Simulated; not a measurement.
# The cost of calculations on Li3H2

Li3H2 has 5 atoms, and is taken here with a charge of −1 and with spin multiplicity 3, which need not be its ground state. A run at the PBE0-D4/def2-TZVPD level (69 basis functions) finished in 1.4 s, on 4 threads of an Arm Neoverse V1. Every run below took under ten seconds.

Neighbour distances: Li–Li 2.82 to 3.03 Å, Li–H 1.70 to 1.71 Å. Single points, run with an electronic-structure code. Settings: def2-TZVPD (69 functions); unrestricted; no search from other starts. Each one ran with 4 threads of an Arm Neoverse V1.

| Method | Energy (hartree) | Wall time | Notes |
| --- | --- | --- | --- |
| PBE-D4 | −23.66794 | 1.1 s | started from an earlier run |
| r²SCAN-D4 | −23.72034 | 2.5 s | started from an earlier run |
| PBE0-D4 | −23.68211 | 1.4 s |  |

No ratio to PBE-D4 is drawn for r²SCAN-D4 or PBE0-D4, because of different settings or a start from an earlier run. The highest filled level lies above zero in at least one run, where the extra charge is then held only by the finite basis.

The PBE0-D4 run was launched with `dft run in.yaml --threads 4 --pin off --events-out ev --progress --plain --max-ram 3916MiB`.

Times are wall-clock times, each measured once on a shared host, where other jobs can slow it. The times of the program are those of a development build of December 2026. Results belong to these settings; their convergence is not shown here.
